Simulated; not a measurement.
# ZnGaAsSe: results and run times by method

The system is a crystal of composition ZnGaAsSe. A run at the G₀W₀@PBE level (4 atoms, 4×4×4 k mesh) needed 5.7 min, on 2 threads of an Intel Xeon Platinum 8488C (Sapphire Rapids).

Cell: 4 atoms, space group R3m, edges of 6.962 Å, angles of 33.4°, 22.78 Å³ per atom. Single points, computed with an electronic-structure code. Settings: no spin polarisation.
- PBE (plane waves to 420 eV with PAW; 8×8×8 mesh; also forces, stress, bands on a path and fields on a grid): 15 s on 2 threads of an Intel Xeon Platinum 8488C (Sapphire Rapids); gap 0.77 eV, pressure 2.5 GPa, largest force 0.048 eV/Å
- r²SCAN (plane waves to 500 eV with PAW; 8×8×8 mesh; also forces, stress and bands on a path): 24 s on 2 threads of an Intel Xeon Platinum 8488C (Sapphire Rapids); gap 1.28 eV, pressure 0.0 GPa, largest force 0.002 eV/Å
- HSE06 (plane waves to 420 eV with PAW; 4×4×4 mesh; also forces and stress): 34 s on 4 threads of an Arm Neoverse V2; gap 1.74 eV, pressure 1.1 GPa, largest force 0.085 eV/Å
- G₀W₀@PBE (plane waves to 420 eV with PAW; 4×4×4 mesh; 272 empty bands; screening to 120 eV; contour deformation): 5.7 min on 2 threads of an Intel Xeon Platinum 8488C (Sapphire Rapids); gap 1.61 eV

No ratio to PBE is drawn for r²SCAN, HSE06 or G₀W₀@PBE, since the runs differ in hardware or settings. The 1.61 eV of G₀W₀@PBE is a quasiparticle gap; its starting point has 0.76 eV.

Starting cell: 4 atoms, space group R3m, edges of 7.049 Å, angles of 33.4°, 23.68 Å³ per atom. Relaxations of cell and atoms, run with an electronic-structure code. Settings: a 6×6×6 k mesh; no spin polarisation. Each one ran with 2 threads of an Intel Xeon Platinum 8488C (Sapphire Rapids).
- PBEsol (plane waves to 420 eV with PAW): 21 s; relaxed volume 22.55 Å³/atom, gap 0.73 eV
- r²SCAN (plane waves to 500 eV with PAW): 41 s; relaxed volume 22.78 Å³/atom, gap 1.28 eV

No ratio is drawn from the two times, since the runs differ in settings.

The G₀W₀@PBE run was launched with `dft run input.yaml --threads 2 --pin off --max-ram 2211MiB --backend cpu --events-out ev --progress --plain --runs-dir out`.

Each time is the wall time of a single run on a shared host, where other jobs can slow it. The times of the program are those of a development build of December 2026. Gaps are read on the k mesh, which can miss the band edges. The results hold for the settings shown, and need not be converged.
